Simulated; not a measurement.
# The cost of calculations on CrP3H9Br3

CrP3H9Br3 has 16 atoms, and is taken here as neutral and with spin multiplicity 2. A run at the MP2/def2-TZVP level (354 basis functions) finished in 4.2 min, on 4 threads of an Intel Xeon Platinum 8259CL (Cascade Lake), building on an earlier run. Every run below took under five minutes.

Neighbour distances: Cr–Br 2.42 to 2.43 Å, Cr–P 2.41 to 2.42 Å, P–H 1.41 to 1.42 Å. Single points, run with an electronic-structure code. Settings: unrestricted; no search from other starts; started from an earlier run. Each one ran with 4 threads of an Intel Xeon Platinum 8259CL (Cascade Lake).

| Method | Basis | Energy (hartree) | Correlation energy (hartree) | Wall time | Notes |
| --- | --- | --- | --- | --- | --- |
| PBE-D4 | def2-TZVP (354 functions) | −9794.75264 | – | 58 s |  |
| r²SCAN-D4 | def2-TZVP (354 functions) | −9796.46245 | – | 1.8 min |  |
| HF | STO-3G (108 functions) | −9682.52786 | – | 9.5 s |  |
| B3LYP-D4 | def2-TZVP (354 functions) | −9796.79964 | – | 1.9 min |  |
| HSE06-D4 | def2-TZVP (354 functions) | −9795.09142 | – | 1.9 min |  |
| PBE0-D4 | def2-TZVP (354 functions) | −9795.10905 | – | 1.9 min |  |
| MP2 | def2-TZVP (354 functions) | −9789.87874 | −1.75378 | 4.2 min | 47 frozen orbitals |

No ratio to PBE-D4/def2-TZVP is drawn for the higher levels, because of a start from an earlier run. ⟨S²⟩ of the unrestricted determinant reaches 1.76, against 0.75 for a pure spin state.

The MP2/def2-TZVP run was launched with `dft run in.yaml --threads 4 --pin off --events-out ev --progress --plain --max-ram 9574MiB`.

Each time is the wall time of a single run on a shared host, where other jobs can slow it. The program was a development build of December 2026, and later builds may differ in speed. The results hold for the settings shown, and need not be converged.
